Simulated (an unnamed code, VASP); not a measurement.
# The cost of calculations on CdBr2

The system is a sheet of composition CdBr2. A run at the HSE06 level (3 atoms, 6×6×1 k mesh) took 22 min in VASP, with 1 MPI rank on an Intel Xeon Platinum 8375C (Ice Lake).

Cell: 3 atoms, edges of 4.065, 4.065 and 30.023 Å, angles of 90°, 90° and 120°. Single points with forces and stress, run with VASP 6.6.1. Settings: a 6×6×1 k mesh; no spin polarisation.

| Method | Basis | Gap (eV) | Largest force (eV/Å) | Wall time | Hardware | Notes |
| --- | --- | --- | --- | --- | --- | --- |
| PBE | PAW (Br, Cd), 520 eV | 3.23 | 0.034 | 58 s | 1 MPI rank, Intel Xeon 6975P-C (Granite Rapids) | also fields on a grid |
| HSE06 | PAW (Br, Cd), 400 eV | 4.43 | 0.145 | 22 min | 1 MPI rank, Intel Xeon Platinum 8375C (Ice Lake) |  |

No cost ratio is given, since the runs differ in hardware and settings. The time of HSE06 includes a first step with PBE, which took 74 s. A busy host probably lengthened the run of HSE06.

Another structure of this composition: 3 atoms, edges of 4.063, 4.063 and 30.045 Å, angles of 90°, 90° and 120°. Single points with forces, stress, bands on a path, DOS, Bader charges, populations and fields on a grid, computed with the unnamed code. Settings: a 6×6×1 k mesh; no spin polarisation. Each one ran with 1 thread of an Arm Neoverse V2.

| Method | Basis | Gap (eV) | Largest force (eV/Å) |
| --- | --- | --- | --- |
| PBE | PAW, 420 eV | 3.24 | 0.000 |
| r²SCAN | PAW, 500 eV | 3.87 | 0.158 |

Each step of the HSE06 run was launched with `mpirun -np 1 vasp_std > vasp.out`.

Each time is the wall time of a single run on a shared host, where other jobs can slow it. The unnamed code was a development build of December 2026. Gaps are read on the k mesh, which can miss the band edges. The results hold for the settings shown, and need not be converged.
